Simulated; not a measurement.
# What HF and r²SCAN cost for C3H8LiSn

C3H8LiSn has 13 atoms, and is taken here with a charge of +1 and with spin multiplicity 1. A run at the r²SCAN-D4/def2-SVP level (117 basis functions) needed 4.8 s, on 2 threads of an Arm Neoverse N1. Every run below took under ten seconds.

Neighbour distances: C–C 1.34 to 1.48 Å, Sn–H 1.87 Å, C–H 1.09 Å, Li–H 1.53 Å. No bond of normal length joins C3H6, LiH and SnH, which come within 2.31 Å. Single points, computed with an electronic-structure code. Hardware for each run: 2 threads of an Arm Neoverse N1.
- r²SCAN-D4 (def2-SVP, 117 functions; no search from other starts; core potential): 4.8 s; energy −340.59443 hartree
- HF (STO-3G, 55 functions): 0.93 s; energy −6087.26390 hartree

No cost ratio is given, since the runs differ in settings.

The r²SCAN-D4/def2-SVP run was launched with `dft run input.yaml --threads 2 --pin off --max-ram 4350MiB --events-out events.jsonl --progress --plain --runs-dir runs`.

Times are wall-clock times, each measured once on a shared host, where other jobs can slow it. The program was a development build of December 2026, and later builds may differ in speed. Unless noted, its times include a search for a lower state from other starts. Results belong to these settings; their convergence is not shown here.
